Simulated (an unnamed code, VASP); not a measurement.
# How long does HSE06 take for YPdTl?

The system is a crystal of composition YPdTl. A run at the HSE06 level (9 atoms, 2×2×3 k mesh) needed 14 min in VASP, with 4 MPI ranks on an Intel Xeon Platinum 8375C (Ice Lake).

Starting cell: 9 atoms, space group P-62m, edges of 7.796, 7.796 and 3.794 Å, angles of 90°, 90° and 120°, 22.19 Å³ per atom. Relaxation of cell and atoms, run with the unnamed code. Settings: plane waves to 420 eV with PAW; a 6×6×10 k mesh; no spin polarisation; PBE. Result: relaxed volume 22.63 Å³/atom, no gap.

Another cell: 9 atoms, space group P-62m, edges of 7.712, 7.712 and 3.781 Å, angles of 90°, 90° and 60°, 21.64 Å³ per atom. Single point with forces, stress and fields on a grid, computed with VASP 6.6.1. Settings: plane waves to 400 eV with PAW (Pd, Tl_d, Y_sv); a 2×2×3 k mesh; no spin polarisation. HSE06 (PRECFOCK = Fast) took 14 min with 4 MPI ranks on an Intel Xeon Platinum 8375C (Ice Lake). Result: no gap, pressure 3.7 GPa, largest force 1.557 eV/Å.

The forces show that the atoms are well away from equilibrium. The time of HSE06 includes a first step with PBE, which took 21 s.

Each step of the HSE06 run was launched with `mpirun -np 4 vasp_std > vasp.out`.

Each time is the wall time of a single run on a host shared with other jobs, which makes it rough. The unnamed code was a development build of December 2026. The 2×2×3 mesh is coarse, and a denser one would cost more. The results hold for the settings shown, and need not be converged.
